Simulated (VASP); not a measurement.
How long does r²SCAN take for In2SiH2?

The system is a crystal of composition In2SiH2. A run at the r²SCAN level (5 atoms, 12×12×6 k mesh) needed 5.0 min in VASP, with 1 MPI rank on an Intel Xeon (Emerald Rapids). Every run below took under ten minutes.

Cell: 5 atoms, space group P-6m2, edges of 4.652, 4.652 and 5.492 Å, angles of 90°, 90° and 120°, 20.59 Å³ per atom. Single points with forces and stress, run with VASP 6.6.1. Settings: a 12×12×6 k mesh; no spin polarisation.

Method  Basis                      Gap (eV)  Pressure (GPa)  Largest force (eV/Å)  Wall time  Hardware                                 Notes
PBE     PAW (H, In_d, Si), 500 eV  none      −0.1            0.003                 2.1 min    1 MPI rank, AMD EPYC (Zen 5)             also fields on a grid
r²SCAN  PAW (H, In_d, Si), 550 eV  none      −1.5            0.276                 5.0 min    1 MPI rank, Intel Xeon (Emerald Rapids)

No cost ratio is given, since the runs differ in hardware and settings. The time of r²SCAN includes a first step with PBE, which took 74 s.

Each step of the r²SCAN run was launched with:
    mpirun -np 1 vasp_std > vasp.out

Times are wall-clock times, each measured once on a shared host, where other jobs can slow it. The results hold for the settings shown, and need not be converged.
